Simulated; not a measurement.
# C2H6ISb: results and run times by method

C2H6ISb has 10 atoms, and is taken here as neutral and with spin multiplicity 3, which need not be its ground state. A run at the PBE0-D4/def2-TZVP level (198 basis functions) needed 15 s, on 2 threads of an Arm Neoverse V2. Every run below took under a minute.

Neighbour distances: Sb–I 2.79 Å, C–Sb 2.19 Å, C–H 1.10 Å. Single points, run with an electronic-structure code. Settings: def2-TZVP (198 functions); unrestricted; no search from other starts; core potential. Each run used 2 threads of an Arm Neoverse V2.

| Method | Energy (hartree) | Wall time | Notes |
| --- | --- | --- | --- |
| PBE-D4 | −617.62460 | 7.0 s | started from an earlier run |
| r²SCAN-D4 | −617.90770 | 17 s | started from an earlier run |
| PBE0-D4 | −617.67055 | 15 s |  |

No ratio to PBE-D4 is drawn for r²SCAN-D4 or PBE0-D4, because of different settings or a start from an earlier run.

The PBE0-D4 run was launched with `dft run in.yaml --threads 2 --pin off --events-out ev --progress --plain --max-ram 4352MiB`.

Times are wall-clock times, each measured once on a shared host, where other jobs can slow it. The times of the program are those of a development build of December 2026. Results belong to these settings; their convergence is not shown here.
